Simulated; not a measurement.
# C4H7BCl2 at 2 levels of theory: results, times and hardware

C4H7BCl2 (SMILES CC(=CBCl)CCl) has 14 atoms, and is taken here as neutral and with spin multiplicity 1. A run at the r²SCAN-D4/def2-SVP level (141 basis functions) needed 1.6 s, on 4 threads of an Arm Neoverse V2.

Neighbour distances include: C–Cl 1.80 Å, B–Cl 1.70 Å, C–C 1.34 to 1.50 Å, B–C 1.54 Å. Single points, run with an electronic-structure code. Hardware for each run: 4 threads of an Arm Neoverse V2.
- r²SCAN-D4 (def2-SVP, 141 functions; no search from other starts): 1.6 s; energy −1101.31948 hartree
- HF (STO-3G, 50 functions): 0.16 s; energy −1087.25048 hartree

No ratio is drawn from the two times, since the runs differ in settings.

The r²SCAN-D4/def2-SVP run was launched with `dft run input.yaml --threads 4 --pin off --max-ram 7830MiB --events-out events.jsonl --progress --plain --runs-dir runs`.

Each time is the wall time of a single run on a shared host, where other jobs can slow it. The times of the program are those of a development build of December 2026. Unless noted, its times include a search for a lower state from other starts. The results hold for the settings shown, and need not be converged.
